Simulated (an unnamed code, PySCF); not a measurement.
# The cost of calculations on C5H5BF2O

C5H5BF2O (SMILES FB(F)C1=COC=CC1) has 14 atoms, and is taken here as neutral and with spin multiplicity 1. A run at the CCSD(T)/def2-SVP level (151 basis functions) took 41 s in the unnamed code, on 4 threads of an Arm Neoverse V2.

Neighbour distances include: C–O 1.36 to 1.39 Å, B–F 1.34 Å, C–C 1.34 to 1.52 Å, B–C 1.54 Å. Single points, computed with the unnamed code. Hardware for each run: 4 threads of an Arm Neoverse V2.
- MP2 (def2-TZVPP, 349 functions; 9 frozen orbitals): 8.4 s; energy −492.58200 hartree, correlation energy −1.60382 hartree
- CCSD(T) (def2-SVP, 151 functions; 9 frozen orbitals): 41 s; energy −491.76353 hartree, correlation energy −1.36428 hartree

No ratio is drawn from the two times, since the runs differ in settings.

Another geometry was used too. Neighbour distances include: B–F 1.32 Å, C–O 1.34 to 1.37 Å, C–C 1.32 to 1.52 Å, B–C 1.54 Å. TDDFT calculation with polarisability and fields on a grid, run with PySCF 2.14.0 (with in-house routines). Settings: def2-SVPD (229 functions); density fitting; PBE0 (6 singlets and 2 triplets). Result: lowest singlet excitation 4.35 eV, HOMO–LUMO gap 5.43 eV.

Another geometry was used too. Neighbour distances include: C–O 1.34 to 1.37 Å, B–F 1.32 to 1.33 Å, C–C 1.32 to 1.52 Å, B–C 1.54 Å. Single point, run with the unnamed code. Settings: def2-SVP (151 functions); no search from other starts. r²SCAN-D4 took 1.7 s on 4 threads of an Arm Neoverse V2. Result: energy −492.77771 hartree.

The CCSD(T)/def2-SVP run was launched with `dft run input.yaml --threads 4 --pin off --max-ram 7830MiB --events-out events.jsonl --progress --plain --runs-dir runs`.

Each time is the wall time of a single run on a shared host, where other jobs can slow it. The unnamed code was a development build of December 2026, and later builds may differ in speed. Unless noted, its times include a search for a lower state from other starts. Results belong to these settings; their convergence is not shown here.
